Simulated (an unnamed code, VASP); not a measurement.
# How long does G₀W₀@PBE take for KF?

The system is a crystal of composition KF. A run at the G₀W₀@PBE level (2 atoms, 6×6×6 k mesh) took 18 s in the unnamed code, on one NVIDIA H100 GPU and 2 threads of an AMD EPYC 7R13 (Zen 3).

Cell: 2 atoms, space group Fm-3m, edges of 3.760 Å, angles of 60°, 18.80 Å³ per atom. Single points, run with the unnamed code. Settings: no spin polarisation.

| Method | Basis | k mesh | Gap (eV) | Pressure (GPa) | Correlation energy (eV/atom) | Wall time | Hardware | Notes |
| --- | --- | --- | --- | --- | --- | --- | --- | --- |
| PBE | PAW, 420 eV | 6×6×6 | 6.26 | 1.9 | – | 0.63 s | 4 threads, Arm Neoverse N1 | also forces and stress |
| r²SCAN | PAW, 500 eV | 8×8×8 | 6.91 | 0.0 | – | 1.4 s | 2 threads, AMD EPYC 7R13 (Zen 3) | also forces, stress and bands on a path |
| HF | PAW, 420 eV | 6×6×6 | 17.61 | 2.4 | – | 14 s | 1 × NVIDIA H100 + 2 threads, AMD EPYC 7R13 (Zen 3) | also forces, stress and bands on a path |
| HSE06 | PAW, 420 eV | 6×6×6 | 8.26 | 1.0 | – | 37 s | 2 threads, Arm Neoverse N1 | also forces, stress and bands on a path |
| PBE0 | PAW, 420 eV | 6×6×6 | 9.04 | 0.9 | – | 13 s | 1 × NVIDIA H100 + 2 threads, AMD EPYC 7R13 (Zen 3) | also forces, stress and bands on a path |
| RPA@PBE | norm-conserving potentials, 1320 eV | 6×6×6 | – | – | −13.577 | 30 min | 1 × NVIDIA H100 + 2 threads, AMD EPYC 7R13 (Zen 3) | response to 480 eV, extrapolated; also fields on a grid |
| G₀W₀@HSE06 | PAW, 420 eV | 6×6×6 | 10.72 | – | – | 19 s | 1 × NVIDIA H100 + 2 threads, AMD EPYC 7R13 (Zen 3) | 278 empty bands; screening to 220 eV; contour deformation |
| G₀W₀@PBE | PAW, 420 eV | 6×6×6 | 9.88 | – | – | 18 s | 1 × NVIDIA H100 + 2 threads, AMD EPYC 7R13 (Zen 3) | 511 empty bands; screening to 300 eV; contour deformation |
| G₀W₀@r²SCAN | PAW, 500 eV | 6×6×6 | 10.12 | – | – | 9.1 s | 1 × NVIDIA H100 + 2 threads, AMD EPYC 7R13 (Zen 3) | 278 empty bands; screening to 220 eV; contour deformation |

No ratio to PBE is drawn for the higher levels, since the runs differ in hardware and settings. The gap is 2.00 eV wider with HSE06 than with PBE. The 10.72 eV of G₀W₀@HSE06 is a quasiparticle gap; its starting point has 8.26 eV.

Another cell: 2 atoms, space group Fm-3m, edges of 3.779 Å, angles of 60°, 19.07 Å³ per atom. Single points, computed with VASP 6.6.1. Settings: no spin polarisation.

| Method | Basis | k mesh | Gap (eV) | Pressure (GPa) | Notes |
| --- | --- | --- | --- | --- | --- |
| PBEsol | PAW (F, K_sv), 520 eV | 6×6×6 | 6.03 | −0.6 |  |
| r²SCAN | PAW (F, K_sv), 520 eV | 6×6×6 | 6.83 | −0.5 |  |
| HSE06 | PAW (F, K_sv), 520 eV | 6×6×6 | 8.16 | 0.6 |  |
| PBE0 | PAW (F, K_sv), 520 eV | 6×6×6 | 8.94 | 0.5 |  |
| G₀W₀@PBE | PAW (F_GW, K_sv_GW), 600 eV | 6×6×6 | 9.60 | – | 112 bands; screening to 130 eV; PRECFOCK = Fast |
| QSGW@PBE | PAW (F_GW, K_sv_GW), 600 eV | 4×4×4 | 11.79 | – | 180 bands; screening to 160 eV; 5 iterations; PRECFOCK = Fast |
| evGW@PBE | PAW (F_GW, K_sv_GW), 600 eV | 4×4×4 | 11.54 | – | 180 bands; screening to 160 eV; 4 iterations; PRECFOCK = Fast |

From PBEsol to HSE06 the gap goes from 6.03 to 8.16 eV. The 9.60 eV of G₀W₀@PBE is a quasiparticle gap; its starting point has 6.18 eV.

Starting cell: 2 atoms, space group Fm-3m, edges of 3.760 Å, angles of 60°, 18.80 Å³ per atom. Relaxation of cell and atoms, computed with the unnamed code. Further output: fields on a grid. Settings: plane waves to 420 eV with PAW; a 6×6×6 k mesh; no spin polarisation. HSE06 took 33 s on one NVIDIA H100 GPU and 2 threads of an AMD EPYC 7R13 (Zen 3). Result: relaxed volume 19.35 Å³/atom, gap 8.10 eV.

Starting cell: 2 atoms, space group Fm-3m, edges of 3.779 Å, angles of 60°, 19.07 Å³ per atom. Relaxations of cell and atoms, computed with the unnamed code. Settings: a 9×9×9 k mesh; no spin polarisation. Each run used 1 thread of an Intel Xeon at 2.3 GHz.

| Method | Basis | Relaxed volume (Å³/atom) | Gap (eV) | Wall time |
| --- | --- | --- | --- | --- |
| PBE | PAW, 420 eV | 19.89 | 5.97 | 4.8 s |
| r²SCAN | PAW, 500 eV | 18.80 | 6.91 | 5.2 s |

No ratio is drawn from the two times, since the runs differ in settings.

The r²SCAN (unnamed code, relaxation) run was launched with `dft run input.yaml --threads 1 --pin off --max-ram 3584MiB --backend cpu --events-out ev --progress --plain --runs-dir out`.

Times are wall-clock times, each measured once on a shared host, where other jobs can slow it. Other jobs may have used the GPU too. The unnamed code was a development build of December 2026, and later builds may differ in speed. Gaps are read on the k mesh, which can miss the band edges. Results belong to these settings; their convergence is not shown here.
